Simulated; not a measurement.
# What HF and r²SCAN cost for C4H8FN

C4H8FN (SMILES CN(C)C=CF) has 14 atoms, and is taken here as neutral and with spin multiplicity 1. A run at the r²SCAN-D4/def2-SVP level (124 basis functions) needed 2.0 s, on 2 threads of an Intel Xeon at 2.7 GHz. Every run below took under ten seconds.

Neighbour distances: C–F 1.36 Å, C–N 1.37 to 1.44 Å, C–C 1.33 Å, C–H 1.08 to 1.10 Å. Single points, computed with an electronic-structure code. Each one ran with 2 threads of an Intel Xeon at 2.7 GHz.
- r²SCAN-D4 (def2-SVP, 124 functions; no search from other starts): 2.0 s; energy −311.38388 hartree
- HF (STO-3G, 38 functions): 0.34 s; energy −305.99863 hartree

No ratio is drawn from the two times, since the runs differ in settings.

The r²SCAN-D4/def2-SVP run was launched with `dft run input.yaml --threads 2 --pin off --max-ram 4350MiB --events-out events.jsonl --progress --plain --runs-dir runs`.

Times are wall-clock times, each measured once on a shared host, where other jobs can slow it. The times of the program are those of a development build of December 2026. Unless noted, its times include a search for a lower state from other starts. Results belong to these settings; their convergence is not shown here.
